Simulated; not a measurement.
# B8Si: results and run times by method

B8Si has 9 atoms, and is taken here as neutral and with spin multiplicity 3, which need not be its ground state. A run at the PBE0-D4/def2-TZVP level (285 basis functions) needed 31 s, on 4 threads of an Intel Xeon Platinum 8223CL.

Neighbour distances: B–Si 1.92 to 2.12 Å, B–B 1.53 to 1.87 Å. Single points, computed with an electronic-structure code. Settings: def2-TZVP (285 functions); unrestricted; no search from other starts. Each one ran with 4 threads of an Intel Xeon Platinum 8223CL.

| Method | Energy (hartree) | Wall time | Notes |
| --- | --- | --- | --- |
| PBE-D4 | −487.63174 | 13 s | started from an earlier run |
| r²SCAN-D4 | −487.92206 | 23 s | started from an earlier run |
| PBE0-D4 | −487.67154 | 31 s |  |

No ratio to PBE-D4 is drawn for r²SCAN-D4 or PBE0-D4, because of different settings or a start from an earlier run.

The PBE0-D4 run was launched with `dft run in.yaml --threads 4 --pin off --events-out ev --progress --plain --max-ram 8704MiB`.

Times are wall-clock times, each measured once on a host shared with other jobs, which makes it rough. The times of the program are those of a development build of December 2026. Results belong to these settings; their convergence is not shown here.
